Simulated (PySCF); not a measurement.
# What mPW1PW91 and B3LYP cost for C5H8BNO2S

C5H8BNO2S (SMILES CCc1csc(B(O)O)n1) has 18 atoms, and is taken here as neutral and with spin multiplicity 1. A run at the B3LYP/def2-SVP level (184 basis functions) took 11 s in PySCF, on 1 thread of an AMD EPYC 7R13 (Zen 3). Every run below took under a minute.

Neighbour distances include: C–S 1.72 to 1.75 Å, C–N 1.30 to 1.35 Å, B–O 1.35 to 1.36 Å, C–C 1.37 to 1.53 Å. NMR calculation, run with PySCF 2.14.0 (with in-house routines). Settings: 6-31G* (160 functions); density fitting. mPW1PW91 took 20 s on 1 thread of an AMD EPYC 7R13 (Zen 3). Result: mean C shielding 100.4 ppm, mean H shielding 29.18 ppm, HOMO–LUMO gap 5.79 eV.

The geometry is the same as above. Single point, computed with PySCF 2.14.0 (with in-house routines). Settings: def2-SVP (184 functions); density fitting. B3LYP took 11 s on 1 thread of an AMD EPYC 7R13 (Zen 3). Result: energy −823.29643 hartree, HOMO–LUMO gap 5.42 eV, dipole 0.88 D.

Each time is the wall time of a single run on a shared host, where other jobs can slow it. The results hold for the settings shown, and need not be converged.
